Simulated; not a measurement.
How long does CCSD(T) take for AlBH2ClF?

AlBH2ClF has 6 atoms, and is taken here as neutral and with spin multiplicity 1. A run at the CCSD(T)/def2-TZVPP level (174 basis functions) took 11 s, on 2 threads of an Intel Xeon 6975P-C (Granite Rapids). Every run below took under a minute.

Neighbour distances include: Al–Cl 2.48 Å, B–Cl 1.96 Å, Al–B 2.30 Å, B–F 1.34 Å. Single points, computed with an electronic-structure code. Settings: def2-TZVPP (174 functions). Each one ran with 2 threads of an Intel Xeon 6975P-C (Granite Rapids).

Method     Energy (hartree)  Correlation energy (hartree)  HOMO–LUMO gap (eV)  Wall time  Notes
PBE-D4     −828.22450        –                             –                   0.95 s
r²SCAN-D4  −828.56170        –                             –                   1.6 s
B3LYP-D4   −828.73029        –                             –                   1.4 s
PBE0-D4    −828.28708        –                             5.59                1.4 s
ωB97M-V    −828.60712        –                             –                   3.2 s
CCSD(T)    −827.53432        −0.68622                      –                   11 s       12 frozen orbitals

With matching settings and hardware, ωB97M-V took about 1.9 times as long as r²SCAN-D4, and CCSD(T) about 6.4 times.

The CCSD(T) run was launched with:
    dft run in.yaml --threads 2 --pin off --events-out ev --progress --plain --max-ram 4352MiB

Times are wall-clock times, each measured once on a host shared with other jobs, which makes it rough. The program was a development build of December 2026, and later builds may differ in speed. Unless noted, its times include a search for a lower state from other starts. The results hold for the settings shown, and need not be converged.
